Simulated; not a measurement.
# How long does CCSD(T) take for C4H5NSeSi?

C4H5NSeSi (SMILES N#CCC1=C[Se][SiH2]1) has 12 atoms, and is taken here as neutral and with spin multiplicity 1. A run at the CCSD(T)/def2-SVP level (145 basis functions) finished in 35 s, on 4 threads of an Arm Neoverse V1. Every run below took under a minute.

Neighbour distances include: Si–Se 2.34 Å, C–Se 1.94 Å, Si–C 1.88 Å, C–N 1.17 Å. Single points, computed with an electronic-structure code. Each one ran with 4 threads of an Arm Neoverse V1.
- MP2 (def2-TZVPP, 315 functions; 19 frozen orbitals): 11 s; energy −2898.87199 hartree, correlation energy −1.20549 hartree
- CCSD(T) (def2-SVP, 145 functions; 19 frozen orbitals): 35 s; energy −2898.11560 hartree, correlation energy −1.08630 hartree

No ratio is drawn from the two times, since the runs differ in settings.

Another geometry was used too. Neighbour distances include: Si–Se 2.35 Å, C–Se 1.92 Å, Si–C 1.89 Å, C–N 1.14 Å. Single point, run with an electronic-structure code. Settings: def2-SVP (145 functions); no search from other starts. r²SCAN-D4 took 2.6 s on 4 threads of an Arm Neoverse V1. Result: energy −2900.49742 hartree.

The CCSD(T)/def2-SVP run was launched with `dft run input.yaml --threads 4 --pin off --max-ram 7830MiB --events-out events.jsonl --progress --plain --runs-dir runs`.

Times are wall-clock times, each measured once on a host shared with other jobs, which makes it rough. The times of the program are those of a development build of December 2026. Unless noted, its times include a search for a lower state from other starts. Results belong to these settings; their convergence is not shown here.
